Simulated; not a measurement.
# How long does HSE06 take for Hf8HO16?

The system is a supercell of composition Hf8HO16. A run at the HSE06 level (25 atoms, 1×1×1 shifted k mesh) finished in 65 s, on one NVIDIA H100 GPU and 2 threads of an AMD EPYC 7R13 (Zen 3), building on an earlier run. Every run below took under five minutes.

Cell: 25 atoms, edges of 7.471, 6.784 and 7.336 Å, angles of 63.8°, 65.7° and 61.7°, 11.36 Å³ per atom. Single points with forces, run with an electronic-structure code. Settings: a 1×1×1 shifted k mesh; spin-polarised; total moment held. Each one ran with one NVIDIA H100 GPU and 2 threads of an AMD EPYC 7R13 (Zen 3).
- PBE (plane waves to 550 eV with PAW (an earlier set)): 7.2 s; gap 0.55 eV, largest force 0.018 eV/Å, net moment 1.00 μB
- r²SCAN (plane waves to 500 eV with PAW (an earlier set)): 13 s; gap 0.78 eV, largest force 0.483 eV/Å, net moment 1.00 μB
- HSE06 (plane waves to 420 eV with PAW (an earlier set); started from an earlier run; also populations, field gradients and analysis of states): 65 s; gap 1.41 eV, largest force 0.625 eV/Å, net moment 1.00 μB

No ratio to PBE is drawn for r²SCAN or HSE06, since the runs differ in settings. At one k point in this cell, the results of HSE06 may be off.

Each time is the wall time of a single run on a host shared with other jobs, which makes it rough. Other jobs may have used the GPU too. The program was a development build of December 2026, and later builds may differ in speed. With spin, its times can include a search for a lower state. Gaps lie between the cell's highest filled and lowest empty level on the k mesh. The 1×1×1 mesh is coarse, and a denser one would cost more. Results belong to these settings; their convergence is not shown here.
